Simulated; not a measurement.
# C2H4BK: results and run times by method

C2H4BK (SMILES C[C+]1[BH][K-]1) has 8 atoms, and is taken here as neutral and with spin multiplicity 1. A run at the r²SCAN-D4/def2-SVP level (86 basis functions) finished in 0.74 s, on 2 threads of an Intel Xeon 6975P-C (Granite Rapids). Every run below took under ten seconds.

Neighbour distances include: K–C 2.82 Å, K–B 2.69 Å, C–C 1.48 Å, B–C 1.34 Å. Single points, run with an electronic-structure code. Hardware for each run: 2 threads of an Intel Xeon 6975P-C (Granite Rapids).
- r²SCAN-D4 (def2-SVP, 86 functions; no search from other starts): 0.74 s; energy −703.06718 hartree
- HF (STO-3G, 32 functions): 0.10 s; energy −694.48833 hartree

No ratio is drawn from the two times, since the runs differ in settings.

The r²SCAN-D4/def2-SVP run was launched with `dft run input.yaml --threads 2 --pin off --max-ram 4350MiB --events-out events.jsonl --progress --plain --runs-dir runs`.

Each time is the wall time of a single run on a shared host, where other jobs can slow it. The program was a development build of December 2026, and later builds may differ in speed. Unless noted, its times include a search for a lower state from other starts. The results hold for the settings shown, and need not be converged.
